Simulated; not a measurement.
# What HF and r²SCAN cost for CH2Cl2FSi

CH2Cl2FSi (SMILES F[SiH](Cl)[CH]Cl) has 7 atoms, and is taken here as neutral and with spin multiplicity 2. A run at the r²SCAN-D4/def2-SVP level (92 basis functions) finished in 1.6 s, on 2 threads of an Intel Xeon 6975P-C (Granite Rapids).

Neighbour distances include: Si–Cl 2.00 Å, C–Cl 1.69 Å, Si–F 1.61 Å, Si–C 1.85 Å. Single points, computed with an electronic-structure code. Settings: unrestricted. Each one ran with 2 threads of an Intel Xeon 6975P-C (Granite Rapids).
- r²SCAN-D4 (def2-SVP, 92 functions; no search from other starts): 1.6 s; energy −1348.46904 hartree
- HF (STO-3G, 39 functions): 0.22 s; energy −1331.40174 hartree

No ratio is drawn from the two times, since the runs differ in settings.

The r²SCAN-D4/def2-SVP run was launched with `dft run input.yaml --threads 2 --pin off --max-ram 4350MiB --events-out events.jsonl --progress --plain --runs-dir runs`.

Each time is the wall time of a single run on a shared host, where other jobs can slow it. The times of the program are those of a development build of December 2026. Unless noted, its times include a search for a lower state from other starts. The results hold for the settings shown, and need not be converged.
